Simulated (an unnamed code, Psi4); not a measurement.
How long does r²SCAN take for Si2H5O2?

Si2H5O2 (SMILES [O][SiH2][SiH2]O) has 9 atoms, and is taken here as neutral and with spin multiplicity 2. A run at the r²SCAN-D4/def2-SVP level (89 basis functions) finished in 2.9 s in the unnamed code, on 2 threads of an Arm Neoverse V1.

Neighbour distances: Si–Si 2.47 Å, Si–O 1.52 to 1.60 Å, Si–H 1.45 to 1.46 Å, O–H 0.97 Å. Single points, run with the unnamed code. Settings: unrestricted. Hardware for each run: 2 threads of an Arm Neoverse V1.

Method     Basis                    Energy (hartree)  Wall time  Notes
r²SCAN-D4  def2-SVP (89 functions)  −731.98801        2.9 s      no search from other starts
HF         STO-3G (33 functions)    −721.73216        0.36 s

No cost ratio is given, since the runs differ in settings.

Another geometry was used too. Neighbour distances: Si–Si 2.36 Å, Si–O 1.66 Å, Si–H 1.49 Å, O–H 0.96 Å. Single point, run with Psi4 1.11. Settings: def2-SVP (89 functions); unrestricted; density fitting; PBE-D3(BJ). Result: energy −731.65662 hartree, dipole 3.44 D.

The r²SCAN-D4/def2-SVP run was launched with:
    dft run input.yaml --threads 2 --pin off --max-ram 4350MiB --events-out events.jsonl --progress --plain --runs-dir runs

Times are wall-clock times, each measured once on a host shared with other jobs, which makes it rough. The times of the unnamed code are those of a development build of December 2026. Unless noted, its times include a search for a lower state from other starts. The results hold for the settings shown, and need not be converged.
